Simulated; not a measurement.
SiN4H6: results and run times by method

SiN4H6 (SMILES N[Si]1(N)NN1) has 11 atoms, and is taken here as neutral and with spin multiplicity 1. A run at the CCSD(T)/def2-SVP level (104 basis functions) needed 18 s, on 1 thread of an Arm Neoverse V2.

Neighbour distances: Si–N 1.71 to 1.73 Å, N–N 1.61 Å, N–H 1.01 to 1.02 Å. Single points, computed with an electronic-structure code. Each one ran with 1 thread of an Arm Neoverse V2.

Method   Basis                       Energy (hartree)  Correlation energy (hartree)  HOMO–LUMO gap (eV)  Dipole (D)  Wall time  Notes
PBE0     def2-TZVPD (245 functions)  −511.87609        –                             6.49                2.40        17 s       also forces
MP2      def2-TZVPP (250 functions)  −511.31990        −0.96253                      –                   –           10 s       9 frozen orbitals
CCSD(T)  def2-SVP (104 functions)    −510.79618        −0.83026                      –                   –           18 s       9 frozen orbitals

No ratio to PBE0/def2-TZVPD is drawn for MP2/def2-TZVPP or CCSD(T)/def2-SVP, since the runs differ in settings.

Another geometry was used too. Neighbour distances: Si–N 1.72 to 1.73 Å, N–N 1.52 Å, N–H 1.01 Å. Single point, computed with an electronic-structure code. Settings: def2-SVP (104 functions); no search from other starts. r²SCAN-D4 took 3.6 s on 1 thread of an Arm Neoverse V2. Result: energy −511.71441 hartree, HOMO–LUMO gap 5.47 eV.

The CCSD(T)/def2-SVP run was launched with:
    dft run input.yaml --threads 1 --pin off --max-ram 2610MiB --events-out events.jsonl --progress --plain --runs-dir runs

Times are wall-clock times, each measured once on a shared host, where other jobs can slow it. The times of the program are those of a development build of December 2026. Unless noted, its times include a search for a lower state from other starts. Results belong to these settings; their convergence is not shown here.
